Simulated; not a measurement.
# How long does PBE0 take for Li4O2?

Li4O2 has 6 atoms, and is taken here with a charge of −1 and with spin multiplicity 2. A run at the PBE0-D4/def2-TZVPD level (148 basis functions) took 2.8 s, on 4 threads of an Arm Neoverse V2, building on an earlier run. Every run below took under a minute.

Neighbour distances: O–O 1.53 Å, Li–O 1.83 to 1.90 Å, Li–Li 2.69 to 3.10 Å. Single points, run with an electronic-structure code. Settings: def2-TZVPD (148 functions); unrestricted; no search from other starts; started from an earlier run. Each one ran with 4 threads of an Arm Neoverse V2.

| Method | Energy (hartree) | Wall time | Notes |
| --- | --- | --- | --- |
| PBE-D4 | −180.42267 | 2.7 s | also forces |
| B97M-V | −180.70769 | 25 s |  |
| r²SCAN-D4 | −180.56865 | 6.0 s |  |
| PBE0-D4 | −180.42103 | 2.8 s |  |
| ωB97M-V | −180.56949 | 23 s |  |

No ratio to PBE-D4 is drawn for the higher levels, since the runs differ in settings. The highest filled level lies above zero in at least one run, where the extra charge is then held only by the finite basis. ⟨S²⟩ of the unrestricted determinant reaches 1.28, against 0.75 for a pure spin state.

The PBE0-D4 run was launched with `dft run in.yaml --threads 4 --pin off --events-out ev --progress --plain --max-ram 3916MiB`.

Each time is the wall time of a single run on a shared host, where other jobs can slow it. The program was a development build of December 2026, and later builds may differ in speed. The results hold for the settings shown, and need not be converged.
